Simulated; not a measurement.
Zr2N2: results and run times by method

Zr2N2 has 4 atoms, and is taken here as neutral and with spin multiplicity 5, which need not be its ground state. A run at the RPA@PBE/def2-TZVP level (142 basis functions) finished in 6.5 s, on 4 threads of an Arm Neoverse V1, building on an earlier run. Every run below took under a minute.

Neighbour distances: Zr–Zr 3.04 Å, Zr–N 1.95 Å. Single points, run with an electronic-structure code. Settings: def2-TZVP (142 functions); unrestricted; no search from other starts; core potential; started from an earlier run. Each run used 4 threads of an Arm Neoverse V1.

Method     Energy (hartree)  Correlation energy (hartree)  Wall time  Notes
LDA        −202.49866        –                             1.8 s
PBE-D4     −203.49878        –                             7.5 s
r²SCAN-D4  −203.56877        –                             32 s
HF         −201.91446        –                             5.0 s
HSE06-D4   −203.41323        –                             9.5 s
LC-ωPBE    −203.46288        –                             12 s
PBE0-D4    −203.41893        –                             11 s
PBE-QIDH   −203.23549        –                             17 s       2 frozen orbitals
RPA@PBE    −203.29712        −1.47775                      6.5 s      2 frozen orbitals

No ratio to PBE-D4 is drawn for the higher levels, because of a start from an earlier run. ⟨S²⟩ of the unrestricted determinant reaches 6.41, against 6.00 for a pure spin state.

The RPA@PBE run was launched with:
    dft run in.yaml --threads 4 --pin off --events-out ev --progress --plain --max-ram 3916MiB

Times are wall-clock times, each measured once on a host shared with other jobs, which makes it rough. The program was a development build of December 2026, and later builds may differ in speed. Results belong to these settings; their convergence is not shown here.
